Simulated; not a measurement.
# Timings for Si63As: PBE, HSE06 and more

The system is a supercell of composition Si63As with a charge of +1 per cell. A run at the HSE06 level (64 atoms, 1×1×1 shifted k mesh) finished in 33 s, on one NVIDIA H100 GPU and 2 threads of an AMD EPYC 7R13 (Zen 3). Every run below took under a minute.

Cell: 64 atoms, edges of 10.866 Å, angles of 90°, 20.04 Å³ per atom. Single points with forces, populations and analysis of states, run with an electronic-structure code. Settings: a 1×1×1 shifted k mesh; no spin polarisation; symmetry off. Hardware for each run: one NVIDIA H100 GPU and 2 threads of an AMD EPYC 7R13 (Zen 3).

| Method | Basis | Gap (eV) | Largest force (eV/Å) | Wall time |
| --- | --- | --- | --- | --- |
| LDA | PAW, 420 eV | 0.99 | 0.007 | 4.8 s |
| PBE | PAW, 420 eV | 1.09 | 0.048 | 5.8 s |
| r²SCAN | PAW, 500 eV | 1.32 | 0.026 | 8.9 s |
| HSE06 | PAW, 420 eV | 1.73 | 0.051 | 33 s |

No ratio to PBE is drawn for r²SCAN or HSE06, because of different settings or a GPU on a shared host. The gap is 0.64 eV wider with HSE06 than with PBE.

The HSE06 run was launched with `dft run in.yaml --threads 2 --pin off --max-ram 19000MiB --runs-dir r --events-out ev --progress --plain --backend cuda --devices 0, --max-vram 18GiB`.

Each time is the wall time of a single run on a host shared with other jobs, which makes it rough. Other jobs may have used the GPU too. The program was a development build of December 2026, and later builds may differ in speed. Gaps lie between the cell's highest filled and lowest empty level on the k mesh. The results hold for the settings shown, and need not be converged.
